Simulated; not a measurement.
# The cost of calculations on AlSiNH6Cl

AlSiNH6Cl (SMILES [SiH3][NH2+][AlH][Cl]) has 10 atoms, and is taken here with a charge of +1 and with spin multiplicity 1. A run at the CCSD(T)/def2-SVP level (98 basis functions) needed 2.2 s, on 2 threads of an Intel Xeon 6975P-C (Granite Rapids). Every run below took under ten seconds.

Neighbour distances include: Al–Cl 2.06 Å, Si–N 1.90 Å, Al–N 1.96 Å, Si–H 1.47 to 1.48 Å. Single points, computed with an electronic-structure code. Each one ran with 2 threads of an Intel Xeon 6975P-C (Granite Rapids).
- PBE0 (def2-TZVPD, 223 functions; also forces): 4.8 s; energy −1049.93568 hartree, HOMO–LUMO gap 7.68 eV
- MP2 (def2-TZVPP, 241 functions; 16 frozen orbitals): 2.9 s; energy −1048.84068 hartree, correlation energy −0.59853 hartree
- CCSD(T) (def2-SVP, 98 functions; 16 frozen orbitals): 2.2 s; energy −1048.35912 hartree, correlation energy −0.53031 hartree

No ratio to PBE0/def2-TZVPD is drawn for MP2/def2-TZVPP or CCSD(T)/def2-SVP, since the runs differ in settings.

Another geometry was used too. Neighbour distances include: Al–Cl 1.99 Å, Si–N 1.88 Å, Al–N 1.97 Å, Si–H 1.46 Å. Single point, computed with an electronic-structure code. Settings: def2-SVP (98 functions); no search from other starts. r²SCAN-D4 took 0.94 s on 2 threads of an Intel Xeon 6975P-C (Granite Rapids). Result: energy −1049.86192 hartree, HOMO–LUMO gap 6.48 eV.

The CCSD(T)/def2-SVP run was launched with `dft run input.yaml --threads 2 --pin off --max-ram 4350MiB --events-out events.jsonl --progress --plain --runs-dir runs`.

Each time is the wall time of a single run on a shared host, where other jobs can slow it. The times of the program are those of a development build of December 2026. Unless noted, its times include a search for a lower state from other starts. Results belong to these settings; their convergence is not shown here.
